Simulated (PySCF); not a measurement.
C2H8FPSi2: results and run times by method

C2H8FPSi2 (SMILES F[SiH]1CC[SiH2]P1) has 14 atoms, and is taken here as neutral and with spin multiplicity 1. An NMR calculation at the PBE0/pcSseg-1 level (163 basis functions) finished in 21 s in PySCF, on 1 thread of an AMD EPYC 7B13 (Zen 3). Every run below took under five minutes.

Neighbour distances include: Si–P 2.24 to 2.25 Å, Si–F 1.62 Å, Si–C 1.91 to 1.92 Å, C–C 1.53 Å. NMR calculations with field gradients, computed with PySCF 2.14.0 (with in-house routines). Settings: density fitting. Each one ran with 1 thread of an AMD EPYC 7B13 (Zen 3).

Method  Basis                         Mean C shielding (ppm)  Mean H shielding (ppm)  HOMO–LUMO gap (eV)  Wall time  Notes
KT3     ANO-RCC-VDZP (136 functions)  172.8                   29.22                   4.75                82 s       also a triplet excitation
PBE0    pcSseg-1 (163 functions)      174.5                   29.25                   6.74                21 s

No cost ratio is given, since the runs differ in settings.

Times are wall-clock times, each measured once on a host shared with other jobs, which makes it rough. Results belong to these settings; their convergence is not shown here.
